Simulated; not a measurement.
What PBE and PBE0 cost for Ga7

Ga7 has 7 atoms, and is taken here with a charge of −1 and with spin multiplicity 3, which need not be its ground state. A run at the PBE0-D4/def2-SVP level (224 basis functions) finished in 53 s, on 4 threads of an Arm Neoverse V2. Every run below took under five minutes.

Neighbour distances: Ga–Ga 2.52 to 2.88 Å. Single points, computed with an electronic-structure code. Settings: def2-SVP (224 functions); unrestricted; no search from other starts. Each one ran with 4 threads of an Arm Neoverse V2.

Method   Energy (hartree)  Wall time  Notes
PBE-D4   −13470.46858      14 s       started from an earlier run
B97M-V   −13469.86100      2.9 min    started from an earlier run
PBE0-D4  −13470.70587      53 s

No ratio to PBE-D4 is drawn for B97M-V or PBE0-D4, because of different settings or a start from an earlier run. The highest filled level lies above zero in at least one run, where the extra charge is then held only by the finite basis.

The PBE0-D4 run was launched with:
    dft run in.yaml --threads 4 --pin off --events-out ev --progress --plain --max-ram 6963MiB

Times are wall-clock times, each measured once on a host shared with other jobs, which makes it rough. The program was a development build of December 2026, and later builds may differ in speed. The results hold for the settings shown, and need not be converged.
